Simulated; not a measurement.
# What PBE and RPA@PBE cost for Tl2I

Tl2I has 3 atoms, and is taken here with a charge of +1 and with spin multiplicity 5, which need not be its ground state. A run at the RPA@PBE/def2-TZVP level (150 basis functions) finished in 16 s, on 4 threads of an Intel Xeon at 2.5 GHz, building on an earlier run. Every run below took under a minute.

Neighbour distances: Tl–Tl 3.07 Å, Tl–I 3.03 to 3.05 Å. Single points, run with an electronic-structure code. Settings: def2-TZVP (150 functions); unrestricted; no search from other starts; core potential; started from an earlier run. Hardware for each run: 4 threads of an Intel Xeon at 2.5 GHz.

| Method | Energy (hartree) | Correlation energy (hartree) | Wall time | Notes |
| --- | --- | --- | --- | --- |
| BLYP-D4 | −642.29688 | – | 5.5 s |  |
| PBE-D4 | −642.44458 | – | 4.8 s |  |
| r²SCAN-D4 | −642.65602 | – | 8.5 s |  |
| HSE06-D4 | −642.38975 | – | 9.0 s |  |
| PBE0-D4 | −642.39151 | – | 8.5 s |  |
| ωB97M-V | −642.18630 | – | 55 s |  |
| MP2 | −640.52172 | −1.14854 | 15 s | 12 frozen orbitals |
| RPA@PBE | −640.78650 | −1.46953 | 16 s | 12 frozen orbitals |

No ratio to PBE-D4 is drawn for the higher levels, because of a start from an earlier run.

The RPA@PBE run was launched with `dft run in.yaml --threads 4 --pin off --events-out ev --progress --plain --max-ram 3916MiB`.

Each time is the wall time of a single run on a shared host, where other jobs can slow it. The program was a development build of December 2026, and later builds may differ in speed. The results hold for the settings shown, and need not be converged.
